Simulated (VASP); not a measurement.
# CsK2RuF6 at 2 levels of theory: results, times and hardware

The system is a crystal of composition CsK2RuF6. A run at the r²SCAN level (10 atoms, 5×5×5 k mesh) took 19 min in VASP, with 1 MPI rank on an AMD EPYC (Zen 5).

Cell: 10 atoms, space group Fm-3m, edges of 6.622 Å, angles of 60°, 20.53 Å³ per atom. Single point with forces, stress and populations, run with VASP 6.6.1. Settings: plane waves to 600 eV with PAW (Cs_sv, F, K_sv, Ru_pv); a 5×5×5 k mesh; spin-polarised. PBEsol took 5.7 min with 1 MPI rank on an Intel Xeon. Result: no gap, pressure 0.0 GPa, largest force 0.043 eV/Å, net moment 1.00 μB.

Another cell: 10 atoms, space group Fm-3m, edges of 6.659 Å, angles of 60°, 20.88 Å³ per atom. Single point with forces, stress and populations, computed with VASP 6.6.1. Settings: plane waves to 660 eV with PAW (Cs_sv, F, K_sv, Ru_pv); a 5×5×5 k mesh; spin-polarised. r²SCAN took 19 min with 1 MPI rank on an AMD EPYC (Zen 5). Result: no gap, pressure 0.1 GPa, largest force 0.085 eV/Å, net moment 1.00 μB.

The time of r²SCAN includes a first step with PBE, which took 5.6 min.

Each step of the r²SCAN run was launched with `mpirun -np 1 vasp_std > vasp.out`.

Times are wall-clock times, each measured once on a host shared with other jobs, which makes it rough. Results belong to these settings; their convergence is not shown here.
